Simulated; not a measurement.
# How long does MP2 take for C8H6N2?

C8H6N2 has 16 atoms, and is taken here with a charge of +1 and with spin multiplicity 2. A run at the MP2/def2-QZVPP level (750 basis functions) needed 68 s, on one NVIDIA H100 GPU and 2 threads of an AMD EPYC 7R13 (Zen 3). Every run below took under five minutes.

Neighbour distances: C–N 1.30 to 1.35 Å, C–C 1.37 to 1.42 Å, C–H 1.08 to 1.09 Å. Single points, run with an electronic-structure code. Settings: unrestricted. Each one ran with one NVIDIA H100 GPU and 2 threads of an AMD EPYC 7R13 (Zen 3).

| Method | Basis | Energy (hartree) | Correlation energy (hartree) | Wall time | Notes |
| --- | --- | --- | --- | --- | --- |
| PBE-D4 | def2-TZVPP (394 functions) | −417.30430 | – | 19 s |  |
| r²SCAN-D4 | def2-TZVPP (394 functions) | −417.56731 | – | 24 s |  |
| B3LYP-D4 | def2-TZVPP (394 functions) | −417.82096 | – | 20 s |  |
| PBE0-D4 | def2-TZVPP (394 functions) | −417.31038 | – | 19 s |  |
| ωB97M-V | def2-TZVPP (394 functions) | −417.63762 | – | 27 s |  |
| B2PLYP | def2-TZVPP (394 functions) | −417.43631 | – | 19 s | 10 frozen orbitals |
| MP2 | def2-TZVPP (394 functions) | −416.73128 | −1.52669 | 25 s | 10 frozen orbitals |
| MP2 | def2-QZVPP (750 functions) | −416.85073 | −1.62909 | 68 s | 10 frozen orbitals |

No ratio to PBE-D4/def2-TZVPP is drawn for the higher levels, because of different settings or searches for a lower state. ⟨S²⟩ of the unrestricted determinant reaches 1.21, against 0.75 for a pure spin state.

The MP2/def2-QZVPP run was launched with `dft run in.yaml --threads 2 --pin off --events-out ev --progress --plain --max-ram 22528MiB --backend cuda --devices 0, --max-vram 18GiB`.

Times are wall-clock times, each measured once on a host shared with other jobs, which makes it rough. Other jobs may have used the GPU too. The times of the program are those of a development build of December 2026. Unless noted, its times include a search for a lower state from other starts. The results hold for the settings shown, and need not be converged.
